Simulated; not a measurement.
# What PBE and HSE06 cost for CdPS3

The system is a crystal of composition CdPS3. A run at the HSE06 level (10 atoms, 4×4×2 k mesh) took 3.1 min, on 4 threads of an Intel Xeon Platinum 8259CL (Cascade Lake). Every run below took under five minutes.

Cell: 10 atoms, space group C2/m, edges of 6.213, 6.213 and 6.892 Å, angles of 98.5°, 98.5° and 120°, 22.01 Å³ per atom. Single points with forces, stress and bands on a path, run with an electronic-structure code. Settings: no spin polarisation. Each one ran with 4 threads of an Intel Xeon Platinum 8259CL (Cascade Lake).
- PBE (plane waves to 420 eV with PAW; 6×6×4 mesh): 16 s; gap 1.80 eV, pressure 2.7 GPa, largest force 0.204 eV/Å
- r²SCAN (plane waves to 500 eV with PAW; 6×6×4 mesh; also fields on a grid): 33 s; gap 2.31 eV, pressure 0.8 GPa, largest force 0.051 eV/Å
- HSE06 (plane waves to 420 eV with PAW; 4×4×2 mesh): 3.1 min; gap 2.96 eV, pressure 0.6 GPa, largest force 0.179 eV/Å
- PBE0 (plane waves to 420 eV with PAW; 4×4×2 mesh; also fields on a grid): 3.1 min; gap 3.65 eV, pressure 0.5 GPa, largest force 0.194 eV/Å

No ratio to PBE is drawn for r²SCAN, HSE06 or PBE0, since the runs differ in settings.

Starting cell: 10 atoms, space group C2/m, edges of 6.200, 6.200 and 6.812 Å, angles of 98.6°, 98.6° and 120°, 21.64 Å³ per atom. Relaxations of cell and atoms, computed with an electronic-structure code. Settings: a 4×4×4 k mesh; no spin polarisation. Hardware for each run: 4 threads of an Intel Xeon Platinum 8259CL (Cascade Lake).
- PBE-D4 (plane waves to 420 eV with PAW): 22 s; relaxed volume 21.66 Å³/atom, gap 1.85 eV
- r²SCAN+rVV10 (plane waves to 500 eV with PAW): 2.3 min; relaxed volume 22.01 Å³/atom, gap 2.35 eV

No cost ratio is given, since the runs differ in settings.

The HSE06 run was launched with `dft run input.yaml --threads 4 --pin off --max-ram 7372MiB --backend cpu --events-out ev --progress --plain --runs-dir out`.

Times are wall-clock times, each measured once on a host shared with other jobs, which makes it rough. The times of the program are those of a development build of December 2026. Gaps are read on the k mesh, which can miss the band edges. Results belong to these settings; their convergence is not shown here.
